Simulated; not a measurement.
# What HF and r²SCAN cost for C5H8Cl2

C5H8Cl2 (SMILES CCC(Cl)C=CCl) has 15 atoms, and is taken here as neutral and with spin multiplicity 1. A run at the r²SCAN-D4/def2-SVP level (146 basis functions) took 2.4 s, on 4 threads of an Arm Neoverse V1. Every run below took under ten seconds.

Neighbour distances: C–Cl 1.72 to 1.81 Å, C–C 1.32 to 1.53 Å, C–H 1.08 to 1.09 Å. Single points, run with an electronic-structure code. Hardware for each run: 4 threads of an Arm Neoverse V1.

| Method | Basis | Energy (hartree) | Wall time | Notes |
| --- | --- | --- | --- | --- |
| r²SCAN-D4 | def2-SVP (146 functions) | −1115.11960 | 2.4 s | no search from other starts |
| HF | STO-3G (51 functions) | −1100.81930 | 0.22 s |  |

No cost ratio is given, since the runs differ in settings.

The r²SCAN-D4/def2-SVP run was launched with `dft run input.yaml --threads 4 --pin off --max-ram 7830MiB --events-out events.jsonl --progress --plain --runs-dir runs`.

Times are wall-clock times, each measured once on a host shared with other jobs, which makes it rough. The times of the program are those of a development build of December 2026. Unless noted, its times include a search for a lower state from other starts. The results hold for the settings shown, and need not be converged.
